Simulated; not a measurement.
# C2H4AlN at 6 levels of theory: results, times and hardware

C2H4AlN (SMILES NC#[C][AlH2]) has 8 atoms, and is taken here as neutral and with spin multiplicity 1. A run at the CCSD(T)/def2-TZVPP level (191 basis functions) needed 46 s, on 2 threads of an Arm Neoverse V1. Every run below took under a minute.

Neighbour distances include: Al–C 1.88 Å, C–N 1.33 Å, C–C 1.22 Å, Al–H 1.58 Å. Single points, computed with an electronic-structure code. Settings: def2-TZVPP (191 functions). Each one ran with 2 threads of an Arm Neoverse V1.

| Method | Energy (hartree) | Correlation energy (hartree) | HOMO–LUMO gap (eV) | Wall time | Notes |
| --- | --- | --- | --- | --- | --- |
| PBE-D4 | −375.48833 | – | – | 2.0 s |  |
| r²SCAN-D4 | −375.68598 | – | – | 3.8 s |  |
| B3LYP-D4 | −375.83060 | – | – | 2.5 s |  |
| PBE0-D4 | −375.51752 | – | 5.48 | 2.4 s |  |
| ωB97M-V | −375.72009 | – | – | 8.5 s |  |
| CCSD(T) | −375.07345 | −0.63963 | – | 46 s | 8 frozen orbitals |

With matching settings and hardware, r²SCAN-D4 took about 1.9 times as long as PBE-D4, ωB97M-V about 4.2 times and CCSD(T) about 23 times.

The CCSD(T) run was launched with `dft run in.yaml --threads 2 --pin off --events-out ev --progress --plain --max-ram 4352MiB`.

Each time is the wall time of a single run on a shared host, where other jobs can slow it. The times of the program are those of a development build of December 2026. Unless noted, its times include a search for a lower state from other starts. The results hold for the settings shown, and need not be converged.
